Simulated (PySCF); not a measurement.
# What OLYP and B97-2 cost for C6H6BF2N

C6H6BF2N (SMILES Nc1ccc(B(F)F)cc1) has 16 atoms, and is taken here as neutral and with spin multiplicity 1. An NMR calculation at the B97-2/pcSseg-1 level (200 basis functions) took 54 s in PySCF, on 1 thread of an Arm Neoverse N1. Every run below took under a minute.

Neighbour distances include: B–F 1.33 Å, C–N 1.37 Å, C–C 1.37 to 1.40 Å, B–C 1.54 Å. NMR calculations, computed with PySCF 2.14.0 (with in-house routines). Settings: pcSseg-1 (200 functions); density fitting. Hardware for each run: 1 thread of an Arm Neoverse N1.

| Method | Mean C shielding (ppm) | Mean H shielding (ppm) | HOMO–LUMO gap (eV) | Wall time | Notes |
| --- | --- | --- | --- | --- | --- |
| OLYP | 58.0 | 25.40 | 3.59 | 28 s | continuum solvent, tetrahydrofuran |
| B97-2 | 56.6 | 25.40 | 5.14 | 54 s | continuum solvent, chloroform; also field gradients |

No ratio is drawn from the two times, since the runs differ in settings.

Times are wall-clock times, each measured once on a host shared with other jobs, which makes it rough. The results hold for the settings shown, and need not be converged.
